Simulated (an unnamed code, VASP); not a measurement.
# V16In6As6 at 2 levels of theory: results, times and hardware

The system is an interface cell of composition V16In6As6. A relaxation of the atoms at the r²SCAN+rVV10 level (28 atoms, 10×8×1 k mesh) needed 2.1 min in the unnamed code, on one NVIDIA H100 GPU and 2 threads of an AMD EPYC 7R13 (Zen 3).

Starting cell: 28 atoms, edges of 4.300, 6.082 and 31.718 Å, angles of 90°. Relaxation of the atoms, run with the unnamed code. Settings: plane waves to 500 eV with PAW (an earlier set); a 10×8×1 k mesh; no spin polarisation. r²SCAN+rVV10 took 2.1 min on one NVIDIA H100 GPU and 2 threads of an AMD EPYC 7R13 (Zen 3). Result: no gap.

Another structure of this composition: 28 atoms, edges of 4.375, 6.187 and 31.495 Å, angles of 90°. Single point with forces and stress, run with VASP 6.6.1. Settings: plane waves to 400 eV with PAW (As, In_d, V_sv); an 8×6×1 k mesh; no spin polarisation; PBE. Result: no gap, largest force 0.058 eV/Å.

Each time is the wall time of a single run on a shared host, where other jobs can slow it. Other jobs may have used the GPU too. The unnamed code was a development build of December 2026, and later builds may differ in speed. The results hold for the settings shown, and need not be converged.
